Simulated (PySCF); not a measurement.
Timings for C2H8S3Si2: CAM-B3LYP and PBE0

C2H8S3Si2 (SMILES [SiH3]SC1CS[SiH2]S1) has 15 atoms, and is taken here as neutral and with spin multiplicity 1. An NMR calculation at the PBE0/pcSseg-1 level (194 basis functions) needed 33 s in PySCF, on 1 thread of an Arm Neoverse V1. Every run below took under a minute.

Neighbour distances include: Si–S 2.14 to 2.16 Å, C–S 1.82 to 1.84 Å, C–C 1.51 Å, Si–H 1.45 to 1.46 Å. NMR calculations, run with PySCF 2.14.0 (with in-house routines). Settings: density fitting.

Method     Basis                     Mean C shielding (ppm)  Mean H shielding (ppm)  HOMO–LUMO gap (eV)  Wall time  Hardware                   Notes
CAM-B3LYP  3-21G (99 functions)      164.8                   29.17                   8.86                14 s       1 thread, Arm Neoverse V2
PBE0       pcSseg-1 (194 functions)  134.1                   27.32                   6.36                33 s       1 thread, Arm Neoverse V1  also field gradients

No ratio is drawn from the two times, since the runs differ in hardware and settings.

Times are wall-clock times, each measured once on a shared host, where other jobs can slow it. The results hold for the settings shown, and need not be converged.
